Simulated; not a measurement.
What HF and r²SCAN cost for C2H8NPSi2

C2H8NPSi2 (SMILES C#C[SiH](N)P[SiH3]) has 14 atoms, and is taken here as neutral and with spin multiplicity 1. A run at the r²SCAN-D4/def2-SVP level (136 basis functions) finished in 1.5 s, on 4 threads of an Arm Neoverse V2. Every run below took under ten seconds.

Neighbour distances include: Si–P 2.22 to 2.25 Å, Si–N 1.72 Å, Si–C 1.86 Å, C–C 1.20 Å. Single points, run with an electronic-structure code. Hardware for each run: 4 threads of an Arm Neoverse V2.

Method     Basis                     Energy (hartree)  Wall time  Notes
r²SCAN-D4  def2-SVP (136 functions)  −1055.54094       1.5 s      no search from other starts
HF         STO-3G (50 functions)     −1041.29550       0.16 s

No ratio is drawn from the two times, since the runs differ in settings.

The r²SCAN-D4/def2-SVP run was launched with:
    dft run input.yaml --threads 4 --pin off --max-ram 7830MiB --events-out events.jsonl --progress --plain --runs-dir runs

Each time is the wall time of a single run on a host shared with other jobs, which makes it rough. The program was a development build of December 2026, and later builds may differ in speed. Unless noted, its times include a search for a lower state from other starts. Results belong to these settings; their convergence is not shown here.
